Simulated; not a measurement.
# The cost of calculations on CH4AlGaGe

CH4AlGaGe has 8 atoms, and is taken here as neutral and with spin multiplicity 1. A run at the r²SCAN-D4/def2-SVP level (116 basis functions) needed 2.7 s, on 2 threads of an Intel Xeon Platinum 8259CL (Cascade Lake).

Neighbour distances include: Ga–Al 2.71 Å, Ge–C 1.81 Å, Ga–C 2.44 Å, Al–C 2.08 Å. Single points, run with an electronic-structure code. Each run used 2 threads of an Intel Xeon Platinum 8259CL (Cascade Lake).
- r²SCAN-D4 (def2-SVP, 116 functions; no search from other starts): 2.7 s; energy −4284.05793 hartree, HOMO–LUMO gap 2.54 eV
- HF (STO-3G, 54 functions): 4.5 s; energy −4231.17419 hartree

No cost ratio is given, since the runs differ in settings.

The r²SCAN-D4/def2-SVP run was launched with `dft run input.yaml --threads 2 --pin off --max-ram 4350MiB --events-out events.jsonl --progress --plain --runs-dir runs`.

Each time is the wall time of a single run on a host shared with other jobs, which makes it rough. The program was a development build of December 2026, and later builds may differ in speed. Unless noted, its times include a search for a lower state from other starts. Results belong to these settings; their convergence is not shown here.
